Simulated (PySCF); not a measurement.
# The cost of calculations on C5H10AlCl

C5H10AlCl (SMILES C[CH]1CC[CH2][Al]1[Cl]) has 17 atoms, and is taken here as neutral and with spin multiplicity 1. An NMR calculation at the B3LYP/pcSseg-1 level (183 basis functions) needed 25 s in PySCF, on 1 thread of an Arm Neoverse V1. Every run below took under a minute.

Neighbour distances: Al–Cl 2.03 Å, Al–C 2.00 to 2.02 Å, C–C 1.53 to 1.54 Å, C–H 1.09 to 1.10 Å. NMR calculations, run with PySCF 2.14.0 (with in-house routines). Settings: pcSseg-1 (183 functions); density fitting. Each one ran with 1 thread of an Arm Neoverse V1.

| Method | Mean C shielding (ppm) | Mean H shielding (ppm) | HOMO–LUMO gap (eV) | Wall time | Notes |
| --- | --- | --- | --- | --- | --- |
| OLYP | 156.4 | 30.48 | 4.40 | 20 s | continuum solvent, dimethylsulfoxide |
| B3LYP | 154.3 | 30.61 | 5.58 | 25 s | also field gradients |
| PBE0 | 160.8 | 30.50 | 5.97 | 26 s | also field gradients |

No ratio to OLYP is drawn for B3LYP or PBE0, since the runs differ in settings.

Each time is the wall time of a single run on a shared host, where other jobs can slow it. The results hold for the settings shown, and need not be converged.
